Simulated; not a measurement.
# How long does r²SCAN take for CHGeSi?

CHGeSi (SMILES [CH-]=[Ge]=[Si]) has 4 atoms, and is taken here with a charge of −1 and with spin multiplicity 3, which need not be its ground state. A run at the r²SCAN-D4/def2-SVPD level (90 basis functions) took 2.6 s, on 2 threads of an Arm Neoverse V2.

Neighbour distances: Ge–Si 2.02 Å, Ge–C 1.91 Å, C–H 1.12 Å. Single points, computed with an electronic-structure code. Settings: unrestricted. Each run used 2 threads of an Arm Neoverse V2.
- r²SCAN-D4 (def2-SVPD, 90 functions; no search from other starts): 2.6 s; energy −2404.62370 hartree
- HF (STO-3G, 33 functions): 0.42 s; energy −2374.95962 hartree

No ratio is drawn from the two times, since the runs differ in settings. ⟨S²⟩ of the unrestricted determinant reaches 2.52, against 2.00 for a pure spin state.

The r²SCAN-D4/def2-SVPD run was launched with `dft run input.yaml --threads 2 --pin off --max-ram 4350MiB --events-out events.jsonl --progress --plain --runs-dir runs`.

Times are wall-clock times, each measured once on a shared host, where other jobs can slow it. The program was a development build of December 2026, and later builds may differ in speed. Unless noted, its times include a search for a lower state from other starts. The results hold for the settings shown, and need not be converged.
